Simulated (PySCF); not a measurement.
# How long does PBE0 take for C5H8NP3?

C5H8NP3 (SMILES CN(C)c1pcpcp1) has 17 atoms, and is taken here as neutral and with spin multiplicity 1. An NMR calculation at the PBE0/pcSseg-1 level (214 basis functions) needed 45 s in PySCF, on 1 thread of an Arm Neoverse V2. Every run below took under a minute.

Neighbour distances: C–P 1.72 to 1.79 Å, C–N 1.36 to 1.44 Å, C–H 1.10 Å. NMR calculations, computed with PySCF 2.14.0 (with in-house routines). Settings: pcSseg-1 (214 functions); density fitting. Each one ran with 1 thread of an Arm Neoverse V2.

| Method | Mean C shielding (ppm) | Mean H shielding (ppm) | HOMO–LUMO gap (eV) | Wall time | Notes |
| --- | --- | --- | --- | --- | --- |
| KT3 | 60.5 | 26.36 | 2.41 | 51 s |  |
| PBE0 | 49.9 | 26.02 | 3.72 | 45 s | continuum solvent, water |

No cost ratio is given, since the runs differ in settings.

Each time is the wall time of a single run on a shared host, where other jobs can slow it. Results belong to these settings; their convergence is not shown here.
